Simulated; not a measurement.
CH3AlOS: results and run times by method

CH3AlOS has 7 atoms, and is taken here as neutral and with spin multiplicity 1. A run at the CCSD(T)/def2-TZVPP level (188 basis functions) took 14 s, on 2 threads of an Intel Xeon 6975P-C (Granite Rapids).

Neighbour distances include: Al–S 2.42 Å, C–S 1.66 Å, Al–C 1.96 Å, C–O 1.30 Å. Single points, run with an electronic-structure code. Settings: def2-TZVPP (188 functions). Each one ran with 2 threads of an Intel Xeon 6975P-C (Granite Rapids).

Method     Energy (hartree)  Correlation energy (hartree)  HOMO–LUMO gap (eV)  Wall time  Notes
PBE-D4     −755.38107        –                             –                   1.0 s
r²SCAN-D4  −755.69858        –                             –                   1.8 s
B3LYP-D4   −755.86030        –                             –                   1.4 s
PBE0-D4    −755.43244        –                             5.53                1.4 s
ωB97M-V    −755.73284        –                             –                   3.9 s
CCSD(T)    −754.68436        −0.70721                      –                   14 s       12 frozen orbitals

At the same numerical settings on the same kind of machine, r²SCAN-D4 took about 1.8 times as long as PBE-D4, ωB97M-V about 3.9 times and CCSD(T) about 14 times.

The CCSD(T) run was launched with:
    dft run in.yaml --threads 2 --pin off --events-out ev --progress --plain --max-ram 4352MiB

Each time is the wall time of a single run on a host shared with other jobs, which makes it rough. The program was a development build of December 2026, and later builds may differ in speed. Unless noted, its times include a search for a lower state from other starts. Results belong to these settings; their convergence is not shown here.
